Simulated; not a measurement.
How long does CCSD(T) take for AlB2?

AlB2 has 3 atoms, and is taken here with a charge of −1 and with spin multiplicity 1. A run at the CCSD(T)/def2-TZVPD level (117 basis functions) took 1.8 s, on 4 threads of an Arm Neoverse V2, building on an earlier run.

Neighbour distances: Al–B 2.01 Å, B–B 1.56 Å. Single points, computed with an electronic-structure code. Settings: def2-TZVPD (117 functions). Each one ran with 4 threads of an Arm Neoverse V2.

Method     Energy (hartree)  Correlation energy (hartree)  HOMO–LUMO gap (eV)  Wall time  Notes
PBE-D4     −291.80289        –                             0.75                0.50 s     no search from other starts; started from an earlier run
r²SCAN-D4  −291.94600        –                             0.90                1.1 s      no search from other starts; started from an earlier run
PBE0-D4    −291.81711        –                             2.19                0.60 s
CCSD(T)    −291.44018        −0.34351                      –                   1.8 s      7 frozen orbitals; no search from other starts; started from an earlier run

No ratio to PBE-D4 is drawn for r²SCAN-D4, PBE0-D4 or CCSD(T), because of different settings or a start from an earlier run. The highest filled level lies above zero in at least one run, where the extra charge is then held only by the finite basis.

The CCSD(T) run was launched with:
    dft run in.yaml --threads 4 --pin off --events-out ev --progress --plain --max-ram 3916MiB

Times are wall-clock times, each measured once on a shared host, where other jobs can slow it. The times of the program are those of a development build of December 2026. Unless noted, its times include a search for a lower state from other starts. The results hold for the settings shown, and need not be converged.
